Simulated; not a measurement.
SiH3TeO: results and run times by method

SiH3TeO has 6 atoms, and is taken here with a charge of −1 and with spin multiplicity 1. A run at the CCSD(T)/def2-TZVPPD level (198 basis functions) finished in 2.9 min, on 2 threads of an Arm Neoverse V1. Every run below took under five minutes.

Neighbour distances: Si–O 1.84 Å, Te–H 1.66 Å, O–H 0.96 to 1.06 Å. No bond of normal length joins SiH2O and HTe, which come within 2.21 Å. Single points, computed with an electronic-structure code. Settings: def2-TZVPPD (198 functions); core potential. Each one ran with 2 threads of an Arm Neoverse V1.

Method     Energy (hartree)  Correlation energy (hartree)  HOMO–LUMO gap (eV)  Wall time  Notes
PBE-D4     −634.31796        –                             –                   5.5 s
r²SCAN-D4  −634.58159        –                             –                   11 s
B3LYP-D4   −634.67407        –                             –                   7.5 s
PBE0-D4    −634.35728        –                             1.50                6.0 s
ωB97M-V    −634.47372        –                             –                   45 s
CCSD(T)    −633.39845        −0.87268                      –                   2.9 min    10 frozen orbitals

On like hardware and at like settings, r²SCAN-D4 took about 1.9 times as long as PBE-D4, ωB97M-V about 8.2 times and CCSD(T) about 32 times. The highest filled level lies above zero in at least one run, where the extra charge is then held only by the finite basis.

The CCSD(T) run was launched with:
    dft run in.yaml --threads 2 --pin off --events-out ev --progress --plain --max-ram 4352MiB

Each time is the wall time of a single run on a host shared with other jobs, which makes it rough. The program was a development build of December 2026, and later builds may differ in speed. Unless noted, its times include a search for a lower state from other starts. Results belong to these settings; their convergence is not shown here.
